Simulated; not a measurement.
# How long does CCSD(T) take for C4H2F3NS?

C4H2F3NS (SMILES FC(F)(F)c1cncs1) has 11 atoms, and is taken here as neutral and with spin multiplicity 1. A run at the CCSD(T)/def2-SVP level (140 basis functions) needed 86 s, on 2 threads of an Arm Neoverse V1. Every run below took under five minutes.

Neighbour distances include: C–S 1.73 to 1.74 Å, C–F 1.34 Å, C–N 1.30 to 1.37 Å, C–C 1.37 to 1.49 Å. Single points, run with an electronic-structure code. Each run used 2 threads of an Arm Neoverse V1.

| Method | Basis | Energy (hartree) | Correlation energy (hartree) | Wall time | Notes |
| --- | --- | --- | --- | --- | --- |
| MP2 | def2-TZVPP (318 functions) | −904.87807 | −1.73438 | 26 s | 13 frozen orbitals |
| CCSD(T) | def2-SVP (140 functions) | −903.82628 | −1.43292 | 86 s | 13 frozen orbitals |

No ratio is drawn from the two times, since the runs differ in settings.

Another geometry was used too. Neighbour distances include: C–S 1.73 Å, C–F 1.34 Å, C–N 1.28 to 1.35 Å, C–C 1.37 to 1.49 Å. Single point, run with an electronic-structure code. Settings: def2-SVP (140 functions); no search from other starts. r²SCAN-D4 took 2.3 s on 4 threads of an Arm Neoverse V1. Result: energy −905.32910 hartree.

The CCSD(T)/def2-SVP run was launched with `dft run input.yaml --threads 2 --pin off --max-ram 5220MiB --events-out events.jsonl --progress --plain --runs-dir runs`.

Each time is the wall time of a single run on a host shared with other jobs, which makes it rough. The program was a development build of December 2026, and later builds may differ in speed. Unless noted, its times include a search for a lower state from other starts. Results belong to these settings; their convergence is not shown here.
